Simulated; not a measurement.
C12H10O4Zr at 3 levels of theory: results, times and hardware

C12H10O4Zr has 27 atoms, and is taken here with a charge of +1 and with spin multiplicity 2. A run at the PBE0-D4/def2-TZVP level (596 basis functions) needed 7.0 s, on one NVIDIA H100 GPU and 2 threads of an AMD EPYC 7R13 (Zen 3). Every run below took under a minute.

Neighbour distances include: Zr–O 2.05 Å, Zr–C 2.53 to 2.97 Å, C–O 1.21 to 1.34 Å, C–C 1.42 to 1.58 Å. Single points, computed with an electronic-structure code. Settings: def2-TZVP (596 functions); unrestricted; no search from other starts; density fitting; core potential. Each run used one NVIDIA H100 GPU and 2 threads of an AMD EPYC 7R13 (Zen 3).

Method   Energy (hartree)  Wall time  Notes
PBE-D4   −810.58917        6.5 s      started from an earlier run
PBE0-D4  −810.56400        7.0 s
ωB97M-V  −811.08032        13 s       started from an earlier run

No ratio to PBE-D4 is drawn for PBE0-D4 or ωB97M-V, because of different settings or a start from an earlier run.

The PBE0-D4 run was launched with:
    dft run in.yaml --threads 2 --pin off --events-out ev --progress --plain --max-ram 22528MiB --backend cuda --devices 0, --max-vram 18GiB

Times are wall-clock times, each measured once on a shared host, where other jobs can slow it. Other jobs may have used the GPU too. The times of the program are those of a development build of December 2026. Results belong to these settings; their convergence is not shown here.
